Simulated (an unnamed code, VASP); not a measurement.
# Timings for B3Si2: PBE and r²SCAN

The system is a crystal of composition B3Si2. A run at the r²SCAN level (5 atoms, 12×12×6 k mesh) finished in 82 s in VASP, with 1 MPI rank on an Intel Xeon 6975P-C (Granite Rapids).

Cell: 5 atoms, space group P-3m1, edges of 3.071, 3.071 and 5.786 Å, angles of 90°, 90° and 120°, 9.45 Å³ per atom. Single points with forces and stress, run with VASP 6.6.1. Settings: a 12×12×6 k mesh; no spin polarisation.
- PBE (plane waves to 500 eV with PAW (B, Si); also fields on a grid): 51 s with 1 MPI rank on an Intel Xeon (Emerald Rapids); no gap, pressure 0.0 GPa, largest force 0.006 eV/Å
- r²SCAN (plane waves to 550 eV with PAW (B, Si)): 82 s with 1 MPI rank on an Intel Xeon 6975P-C (Granite Rapids); no gap, pressure −2.6 GPa, largest force 0.066 eV/Å

No ratio is drawn from the two times, since the runs differ in hardware and settings. The time of r²SCAN includes a first step with PBE, which took 22 s.

Starting cell: 5 atoms, space group P-3m1, edges of 3.058, 3.058 and 5.727 Å, angles of 90°, 90° and 120°, 9.28 Å³ per atom. Relaxation of cell and atoms, computed with the unnamed code. Settings: plane waves to 500 eV with PAW; a 12×12×8 k mesh; no spin polarisation; r²SCAN. Result: relaxed volume 9.28 Å³/atom, no gap.

Each step of the r²SCAN (VASP) run was launched with `mpirun -np 1 vasp_std > vasp.out`.

Times are wall-clock times, each measured once on a shared host, where other jobs can slow it. Results belong to these settings; their convergence is not shown here.
